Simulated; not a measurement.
# How long does r²SCAN take for C2H9N2V?

C2H9N2V has 14 atoms, and is taken here as neutral and with spin multiplicity 3, which need not be its ground state. A run at the r²SCAN-D4/def2-SVP level (132 basis functions) needed 10 s, on 2 threads of an Arm Neoverse V2. Every run below took under a minute.

Neighbour distances include: V–N 1.73 Å, V–C 2.01 to 2.03 Å, N–N 1.40 Å, N–H 1.02 to 1.03 Å. Single points, run with an electronic-structure code. Settings: unrestricted. Each run used 2 threads of an Arm Neoverse V2.

| Method | Basis | Energy (hartree) | Wall time | Notes |
| --- | --- | --- | --- | --- |
| r²SCAN-D4 | def2-SVP (132 functions) | −1134.66061 | 10 s | no search from other starts |
| HF | STO-3G (47 functions) | −1120.61559 | 3.3 s |  |

No ratio is drawn from the two times, since the runs differ in settings.

The r²SCAN-D4/def2-SVP run was launched with `dft run input.yaml --threads 2 --pin off --max-ram 6090MiB --events-out events.jsonl --progress --plain --runs-dir runs`.

Times are wall-clock times, each measured once on a shared host, where other jobs can slow it. The program was a development build of December 2026, and later builds may differ in speed. Unless noted, its times include a search for a lower state from other starts. Results belong to these settings; their convergence is not shown here.
